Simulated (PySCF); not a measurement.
# What BLYP and TPSSh cost for HoSF

HoSF has 3 atoms, and is taken here as neutral and with spin multiplicity 1. A run at the TPSSh level (65 basis functions) finished in 2.2 s in PySCF, on 2 threads of an Arm Neoverse V1, building on an earlier run.

Neighbour distances: Ho–S 2.32 Å, Ho–F 1.99 Å. Single points with forces, run with PySCF 2.14.0. Settings: Ho lcecp-1-SVP with ECP56, S def2-SVP, F def2-SVP (65 functions); density fitting; 10 f electrons in the core, outside the multiplicity; started from an earlier run. Hardware for each run: 2 threads of an Arm Neoverse V1.

| Method | Energy (hartree) | HOMO–LUMO gap (eV) | Dipole (D) | Wall time |
| --- | --- | --- | --- | --- |
| BLYP | −535.56786 | 1.30 | 6.98 | 2.1 s |
| TPSSh | −535.60863 | 2.37 | 7.96 | 2.2 s |

No ratio is drawn from the two times, because of a start from an earlier run.

The TPSSh run was launched with `OMP_NUM_THREADS=2 python run.py`.

Times are wall-clock times, each measured once on a host shared with other jobs, which makes it rough. The results hold for the settings shown, and need not be converged.
